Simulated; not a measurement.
Timings for C2H2KN: HF and r²SCAN

C2H2KN (SMILES [CH][C][NH].[K]) has 6 atoms, and is taken here as neutral and with spin multiplicity 3, which need not be its ground state. A run at the r²SCAN-D4/def2-SVP level (76 basis functions) took 2.5 s, on 1 thread of an Intel Xeon 6975P-C (Granite Rapids). Every run below took under ten seconds.

Neighbour distances: C–N 1.25 Å, C–C 1.29 Å, N–H 1.04 Å, C–H 1.07 Å. No bond of normal length joins C2H2N and K, which come within 3.39 Å. Single points, computed with an electronic-structure code. Settings: unrestricted. Each run used 1 thread of an Intel Xeon 6975P-C (Granite Rapids).

Method     Basis                    Energy (hartree)  Wall time  Notes
r²SCAN-D4  def2-SVP (76 functions)  −731.66313        2.5 s      no search from other starts
HF         STO-3G (30 functions)    −722.62952        0.26 s

No cost ratio is given, since the runs differ in settings. ⟨S²⟩ of the unrestricted determinant reaches 2.76, against 2.00 for a pure spin state.

The r²SCAN-D4/def2-SVP run was launched with:
    dft run input.yaml --threads 1 --pin off --max-ram 2610MiB --events-out events.jsonl --progress --plain --runs-dir runs

Times are wall-clock times, each measured once on a shared host, where other jobs can slow it. The times of the program are those of a development build of December 2026. Unless noted, its times include a search for a lower state from other starts. The results hold for the settings shown, and need not be converged.
